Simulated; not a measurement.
# B32As33: results and run times by method

The system is a supercell of composition B32As33 with a charge of −1 per cell. A run at the HSE06 level (65 atoms, 1×1×1 shifted k mesh) finished in 4.5 min, on 8 threads of an AMD EPYC 7R13 (Zen 3). Every run below took under five minutes.

Starting cell: 65 atoms, edges of 9.536 Å, angles of 90°, 13.34 Å³ per atom. Relaxation of the atoms, computed with an electronic-structure code. Further output: populations. Settings: plane waves to 420 eV with PAW; a 1×1×1 shifted k mesh; no spin polarisation; symmetry off. PBEsol took 1.8 min on 8 threads of an AMD EPYC 7R13 (Zen 3). Result: gap 1.19 eV.

Cell: 65 atoms, edges of 9.536 Å, angles of 90°, 13.34 Å³ per atom. Its atoms' positions may differ from those above. Single point with forces, populations and analysis of states, computed with an electronic-structure code. Settings: plane waves to 420 eV with PAW; a 1×1×1 shifted k mesh; no spin polarisation; symmetry off. HSE06 took 4.5 min on 8 threads of an AMD EPYC 7R13 (Zen 3). Result: largest force 0.454 eV/Å.

At one k point in this cell, the results of HSE06 may be off.

The HSE06 run was launched with `dft run in.yaml --threads 8 --pin off --max-ram 15200MiB --runs-dir r --events-out ev --progress --plain`.

Each time is the wall time of a single run on a shared host, where other jobs can slow it. The times of the program are those of a development build of December 2026. Gaps lie between the cell's highest filled and lowest empty level on the k mesh. The results hold for the settings shown, and need not be converged.
